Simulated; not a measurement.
# The cost of calculations on Ga2HO

Ga2HO has 4 atoms, and is taken here as neutral and with spin multiplicity 4, which need not be its ground state. A run at the CCSDT(Q)/cc-pVDZ level (73 basis functions) took 2.0 min, on 1 thread of an Arm Neoverse V2. Every run below took under five minutes.

Neighbour distances: Ga–Ga 2.28 Å, Ga–O 1.78 Å, O–H 0.96 Å. Single points, run with an electronic-structure code.

| Method | Basis | Energy (hartree) | Correlation energy (hartree) | Wall time | Hardware | Notes |
| --- | --- | --- | --- | --- | --- | --- |
| PBE | cc-pVDZ (73 functions) | −3924.75622 | – | 2.7 s | 1 thread, Arm Neoverse V2 | unrestricted |
| revPBE | cc-pVDZ (73 functions) | −3925.11512 | – | 2.7 s | 1 thread, Arm Neoverse V2 | unrestricted |
| B97M-V | cc-pVDZ (73 functions) | −3924.63786 | – | 15 s | 1 thread, Arm Neoverse V2 | unrestricted |
| r²SCAN | cc-pVDZ (73 functions) | −3925.35852 | – | 8.0 s | 1 thread, Arm Neoverse V2 | unrestricted |
| HF | cc-pVDZ (73 functions) | −3921.85355 | – | 2.7 s | 1 thread, Arm Neoverse V2 | unrestricted |
| B3LYP | cc-pVDZ (73 functions) | −3925.50933 | – | 4.7 s | 1 thread, Arm Neoverse V2 | unrestricted |
| PBE0 | cc-pVDZ (73 functions) | −3924.83204 | – | 4.8 s | 1 thread, Arm Neoverse V2 | unrestricted |
| ωB97M-V | cc-pVDZ (73 functions) | −3925.18102 | – | 27 s | 1 thread, Arm Neoverse V2 | unrestricted |
| B2PLYP | cc-pVDZ (73 functions) | −3924.51717 | – | 7.5 s | 1 thread, Arm Neoverse V2 | 29 frozen orbitals; unrestricted |
| MP2 | cc-pVDZ (73 functions) | −3922.12154 | −0.27101 | 8.5 s | 1 thread, Arm Neoverse V2 | 29 frozen orbitals; restricted open-shell |
| RPA@PBE | cc-pVDZ (73 functions) | −3922.25148 | −0.45450 | 4.6 s | 1 thread, Arm Neoverse V2 | 29 frozen orbitals; unrestricted |
| CCSD(T) | cc-pVDZ (73 functions) | −3922.14994 | −0.29639 | 14 s | 1 thread, Arm Neoverse V2 | 29 frozen orbitals; unrestricted |
| CCSD(T) | cc-pVTZ (130 functions) | −3922.39278 | −0.36765 | 15 s | 1 × NVIDIA H100 + 2 threads, AMD EPYC 7R13 (Zen 3) | 29 frozen orbitals; unrestricted; also forces |
| CCSDT(Q) | cc-pVDZ (73 functions) | −3922.15226 | −0.29870 | 2.0 min | 1 thread, Arm Neoverse V2 | 29 frozen orbitals; unrestricted |

No ratio to PBE/cc-pVDZ is drawn for the higher levels, because of different hardware or settings or searches for a lower state. CCSDT(Q)/cc-pVDZ lies 2.32 millihartree below CCSD(T)/cc-pVDZ.

The CCSDT(Q)/cc-pVDZ run was launched with `dft run in.yaml --threads 1 --pin off --events-out ev --progress --plain --max-ram 2393MiB`.

Each time is the wall time of a single run on a host shared with other jobs, which makes it rough. Other jobs may have used the GPU too. The times of the program are those of a development build of December 2026. Unless noted, its times include a search for a lower state from other starts. The results hold for the settings shown, and need not be converged.
